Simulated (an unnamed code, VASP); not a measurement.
What PBE and HSE06 cost for Pb7F16

The system is a supercell of composition Pb7F16 with a charge of −2 per cell. A run at the HSE06 level (23 atoms, 1×1×1 k mesh) took 3.3 min in VASP, on one NVIDIA H100 GPU and 1 MPI rank on an AMD EPYC 7R13 (Zen 3).

Cell: 23 atoms, edges of 8.485 Å, angles of 60°, 18.78 Å³ per atom. Single point with forces and stress, computed with VASP 6.6.1. Settings: plane waves to 520 eV with PAW (F, Pb_d); a 1×1×1 k mesh; no spin polarisation. HSE06 (PRECFOCK = Fast) took 3.3 min on one NVIDIA H100 GPU and 1 MPI rank on an AMD EPYC 7R13 (Zen 3). Result: largest force 0.087 eV/Å.

The time of HSE06 includes a first step with PBE, which took 41 s.

Another structure of this composition, at the start: 23 atoms, edges of 8.570, 9.980 and 7.513 Å, angles of 56.6°, 76.4° and 47°, 16.60 Å³ per atom. Relaxation of the atoms, run with the unnamed code. Further output: populations, fields on a grid and field gradients. Settings: plane waves to 420 eV with PAW; a 3×3×3 k mesh; no spin polarisation; PBE. Result: gap 4.47 eV.

Each step of the HSE06 run was launched with:
    mpirun -np 1 vasp_gam > vasp.out

Each time is the wall time of a single run on a host shared with other jobs, which makes it rough. Other jobs may have used the GPU too. Gaps lie between the cell's highest filled and lowest empty level on the k mesh. The 1×1×1 mesh is coarse, and a denser one would cost more. Results belong to these settings; their convergence is not shown here.
